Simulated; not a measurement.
# CH7AlSSi: results and run times by method

CH7AlSSi (SMILES [CH3][AlH][S][SiH3]) has 11 atoms, and is taken here as neutral and with spin multiplicity 1. A run at the CCSD(T)/def2-TZVPP level (255 basis functions) took 91 s, on 4 threads of an Intel Xeon Platinum 8488C (Sapphire Rapids). Every run below took under five minutes.

Neighbour distances include: Si–S 2.13 Å, Al–S 2.19 Å, Al–C 1.95 Å, Si–H 1.48 to 1.49 Å. Single points, run with an electronic-structure code. Hardware for each run: 4 threads of an Intel Xeon Platinum 8488C (Sapphire Rapids).

| Method | Basis | Energy (hartree) | Correlation energy (hartree) | HOMO–LUMO gap (eV) | Dipole (D) | Wall time | Notes |
| --- | --- | --- | --- | --- | --- | --- | --- |
| PBE-D4 | def2-TZVPP (255 functions) | −972.02116 | – | 4.58 | 1.58 | 3.2 s | also forces |
| r²SCAN-D4 | def2-TZVPP (255 functions) | −972.43653 | – | 5.18 | 1.64 | 5.5 s | also forces |
| PBE0-D4 | def2-TZVPP (255 functions) | −972.11919 | – | 6.49 | – | 4.4 s |  |
| ωB97M-V | def2-TZVPP (255 functions) | −972.44495 | – | 10.25 | 1.62 | 12 s | also forces |
| ωB97X-V | def2-TZVPP (255 functions) | −972.38562 | – | 10.68 | – | 9.0 s |  |
| B2PLYP | def2-TZVPP (255 functions) | −972.13278 | – | – | – | 6.5 s | 16 frozen orbitals |
| MP2 | def2-QZVPP (477 functions) | −971.07936 | −0.60641 | – | – | 30 s | 16 frozen orbitals |
| CCSD(T) | def2-TZVPP (255 functions) | −971.09248 | −0.64872 | – | – | 91 s | 16 frozen orbitals |

With matching settings and hardware, r²SCAN-D4/def2-TZVPP took about 1.7 times as long as PBE-D4/def2-TZVPP, and ωB97M-V/def2-TZVPP about 3.7 times. No ratio to PBE-D4/def2-TZVPP is drawn for the other higher levels, since the runs differ in settings.

Neighbour distances at the start include: Si–S 2.18 Å, Al–S 2.24 Å, Al–C 1.92 Å, Si–H 1.40 to 1.49 Å. Geometry optimisations, computed with an electronic-structure code.

| Method | Basis | Energy (hartree) | Dipole (D) | Wall time | Hardware |
| --- | --- | --- | --- | --- | --- |
| PBE-D4 | def2-SVP (103 functions) | −971.64465 | 1.82 | 56 s | 4 threads, Intel Xeon Platinum 8488C (Sapphire Rapids) |
| r²SCAN | 6-31G* (86 functions) | −972.32926 | 2.21 | 2.0 min | 2 threads, Arm Neoverse V1 |
| r²SCANh-D4 | def2-SVP (103 functions) | −972.06041 | 1.93 | 2.3 min | 2 threads, Arm Neoverse V1 |

No ratio to PBE-D4/def2-SVP is drawn for r²SCAN/6-31G* or r²SCANh-D4/def2-SVP, since the runs differ in hardware and settings.

The CCSD(T)/def2-TZVPP run was launched with `dft run in.yaml --threads 4 --pin off --events-out ev --progress --plain --max-ram 10444MiB`.

Each time is the wall time of a single run on a host shared with other jobs, which makes it rough. The times of the program are those of a development build of December 2026. Unless noted, its times include a search for a lower state from other starts. Results belong to these settings; their convergence is not shown here.
